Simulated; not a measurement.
# CuH6O3Cl at 2 levels of theory: results, times and hardware

CuH6O3Cl has 11 atoms, and is taken here as neutral and with spin multiplicity 1. A run at the PBE0-D4/def2-TZVP level (211 basis functions) took 4.4 s, on 4 threads of an Arm Neoverse V2, building on an earlier run. Every run below took under ten seconds.

Neighbour distances: Cu–Cl 2.27 Å, Cu–O 1.97 to 2.16 Å, O–H 0.98 to 1.02 Å. No bond of normal length joins CuH4O2Cl and H2O, which come within 1.62 Å. Single points, run with an electronic-structure code. Settings: def2-TZVP (211 functions); no search from other starts; started from an earlier run. Each run used 4 threads of an Arm Neoverse V2.

| Method | Energy (hartree) | HOMO–LUMO gap (eV) | Wall time |
| --- | --- | --- | --- |
| PBE-D4 | −2329.55547 | 2.90 | 2.5 s |
| PBE0-D4 | −2329.58650 | 5.60 | 4.4 s |

No cost ratio is given, because of a start from an earlier run.

The PBE0-D4 run was launched with `dft run in.yaml --threads 4 --pin off --events-out ev --progress --plain --max-ram 4787MiB`.

Times are wall-clock times, each measured once on a shared host, where other jobs can slow it. The program was a development build of December 2026, and later builds may differ in speed. The results hold for the settings shown, and need not be converged.
